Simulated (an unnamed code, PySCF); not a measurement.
# What LDA and CCSD(T) cost for C5H4FN

C5H4FN (SMILES Fc1ccccn1) has 11 atoms, and is taken here as neutral and with spin multiplicity 1. A run at the CCSD(T)/def2-TZVPP level (273 basis functions) needed 5.3 min in the unnamed code, on 4 threads of an Arm Neoverse V1.

Neighbour distances: C–F 1.33 Å, C–N 1.30 to 1.33 Å, C–C 1.38 to 1.39 Å, C–H 1.08 to 1.09 Å. Single points, computed with the unnamed code. Hardware for each run: 4 threads of an Arm Neoverse V1.

| Method | Basis | Energy (hartree) | Correlation energy (hartree) | HOMO–LUMO gap (eV) | Dipole (D) | Wall time | Notes |
| --- | --- | --- | --- | --- | --- | --- | --- |
| LDA | def2-TZVPP (273 functions) | −344.83265 | – | 4.43 | – | 1.6 s |  |
| BLYP-D4 | def2-TZVPP (273 functions) | −347.59414 | – | 4.58 | – | 2.6 s |  |
| B97M-V | def2-TZVPP (273 functions) | −347.63553 | – | 4.99 | – | 11 s |  |
| r²SCAN-D4 | def2-TZVPP (273 functions) | −347.48895 | – | 4.94 | 3.13 | 6.0 s | also forces |
| BHLYP-D4 | def2-TZVPP (273 functions) | −347.49135 | – | 8.46 | – | 3.7 s |  |
| HSE06-D4 | def2-TZVPP (273 functions) | −347.27030 | – | 5.79 | – | 3.8 s |  |
| PBE0-D4 | def2-TZVPP (273 functions) | −347.28814 | – | 6.56 | – | 3.4 s |  |
| B2PLYP | def2-TZVPP (273 functions) | −347.40487 | – | – | – | 8.0 s | 7 frozen orbitals |
| MP2 | def2-QZVPP (519 functions) | −347.00891 | −1.30400 | – | – | 35 s | 7 frozen orbitals |
| RPA@PBE | def2-TZVPP (273 functions) | −347.50326 | −1.88075 | – | – | 7.5 s | 7 frozen orbitals |
| CCSD(T) | def2-TZVPP (273 functions) | −346.98203 | −1.29161 | – | – | 5.3 min | 7 frozen orbitals |

At the same numerical settings on the same kind of machine, B2PLYP/def2-TZVPP took about 5.1 times as long as LDA/def2-TZVPP, RPA@PBE/def2-TZVPP about 4.8 times and CCSD(T)/def2-TZVPP about 200 times. No ratio to LDA/def2-TZVPP is drawn for r²SCAN-D4/def2-TZVPP or MP2/def2-QZVPP, since the runs differ in settings.

Neighbour distances: C–F 1.33 Å, C–N 1.30 to 1.33 Å, C–C 1.38 to 1.39 Å, C–H 1.08 to 1.09 Å. NMR calculations, run with PySCF 2.14.0 (with in-house routines). Settings: pcSseg-2 (308 functions); density fitting. Each run used 2 threads of an Intel Xeon at 2.5 GHz.

| Method | Mean C shielding (ppm) | Mean H shielding (ppm) | HOMO–LUMO gap (eV) |
| --- | --- | --- | --- |
| KT3 | 48.1 | 24.18 | 4.65 |
| ωB97X-D | 38.0 | 23.87 | 10.09 |

With matching settings and hardware, ωB97X-D took about as long as KT3.

The CCSD(T)/def2-TZVPP run was launched with `dft run in.yaml --threads 4 --pin off --events-out ev --progress --plain --max-ram 10444MiB`.

Each time is the wall time of a single run on a shared host, where other jobs can slow it. The unnamed code was a development build of December 2026, and later builds may differ in speed. Unless noted, its times include a search for a lower state from other starts. Results belong to these settings; their convergence is not shown here.
